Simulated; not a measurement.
# What HF and r²SCAN cost for C2H3OZn

C2H3OZn (SMILES C[C][O][Zn]) has 7 atoms, and is taken here as neutral and with spin multiplicity 2. A run at the r²SCAN-D4/def2-SVP level (88 basis functions) finished in 3.3 s, on 2 threads of an Arm Neoverse V2. Every run below took under ten seconds.

Neighbour distances: Zn–O 2.17 Å, C–O 1.21 Å, C–C 1.49 Å, C–H 1.09 to 1.11 Å. Single points, run with an electronic-structure code. Settings: unrestricted. Hardware for each run: 2 threads of an Arm Neoverse V2.

| Method | Basis | Energy (hartree) | Wall time | Notes |
| --- | --- | --- | --- | --- |
| r²SCAN-D4 | def2-SVP (88 functions) | −1932.08231 | 3.3 s | no search from other starts |
| HF | STO-3G (36 functions) | −1907.76097 | 4.2 s |  |

No cost ratio is given, since the runs differ in settings. ⟨S²⟩ of the unrestricted determinant reaches 2.98, against 0.75 for a pure spin state.

The r²SCAN-D4/def2-SVP run was launched with `dft run input.yaml --threads 2 --pin off --max-ram 4350MiB --events-out events.jsonl --progress --plain --runs-dir runs`.

Each time is the wall time of a single run on a host shared with other jobs, which makes it rough. The times of the program are those of a development build of December 2026. Unless noted, its times include a search for a lower state from other starts. The results hold for the settings shown, and need not be converged.
